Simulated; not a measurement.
# CH4CaSn at 2 levels of theory: results, times and hardware

CH4CaSn has 7 atoms, and is taken here as neutral and with spin multiplicity 1. A run at the r²SCAN-D4/def2-SVP level (84 basis functions) took 3.9 s, on 1 thread of an Arm Neoverse V1.

Neighbour distances include: Ca–Sn 2.92 Å, Sn–C 2.08 Å, Ca–C 2.48 Å, Sn–H 2.06 Å. Single points, computed with an electronic-structure code. Hardware for each run: 1 thread of an Arm Neoverse V1.
- r²SCAN-D4 (def2-SVP, 84 functions; no search from other starts; core potential): 3.9 s; energy −932.22055 hartree
- HF (STO-3G, 49 functions): 0.64 s; energy −6672.80771 hartree

No ratio is drawn from the two times, since the runs differ in settings.

The r²SCAN-D4/def2-SVP run was launched with `dft run input.yaml --threads 1 --pin off --max-ram 2610MiB --events-out events.jsonl --progress --plain --runs-dir runs`.

Times are wall-clock times, each measured once on a host shared with other jobs, which makes it rough. The times of the program are those of a development build of December 2026. Unless noted, its times include a search for a lower state from other starts. Results belong to these settings; their convergence is not shown here.
